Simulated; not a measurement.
CH7BO2Si: results and run times by method

CH7BO2Si has 12 atoms, and is taken here with a charge of +1 and with spin multiplicity 2. A run at the HSE06/aug-cc-pVTZ level (395 basis functions) needed 54 s, on 4 threads of an Arm Neoverse V1. Every run below took under a minute.

Neighbour distances include: Si–C 1.91 Å, C–O 1.39 to 1.43 Å, B–O 1.34 Å, Si–H 1.48 to 1.49 Å. Single point with forces, run with an electronic-structure code. Settings: STO-3G (36 functions); unrestricted. revPBE-D4 took 3.1 s on 4 threads of an Arm Neoverse V1. Result: energy −500.52312 hartree.

Another geometry was used too. Neighbour distances include: Si–C 2.14 Å, C–O 1.55 to 1.60 Å, B–O 1.50 Å, Si–H 1.66 Å. The geometry need not be a minimum. Single point, run with an electronic-structure code. Settings: aug-cc-pVTZ (395 functions); unrestricted. HSE06 took 54 s on 4 threads of an Arm Neoverse V1. Result: energy −506.32417 hartree.

The HSE06/aug-cc-pVTZ run was launched with:
    dft run in.yaml --threads 4 --pin off --events-out ev --progress --plain --max-ram 10444MiB

Each time is the wall time of a single run on a host shared with other jobs, which makes it rough. The program was a development build of December 2026, and later builds may differ in speed. Unless noted, its times include a search for a lower state from other starts. Results belong to these settings; their convergence is not shown here.
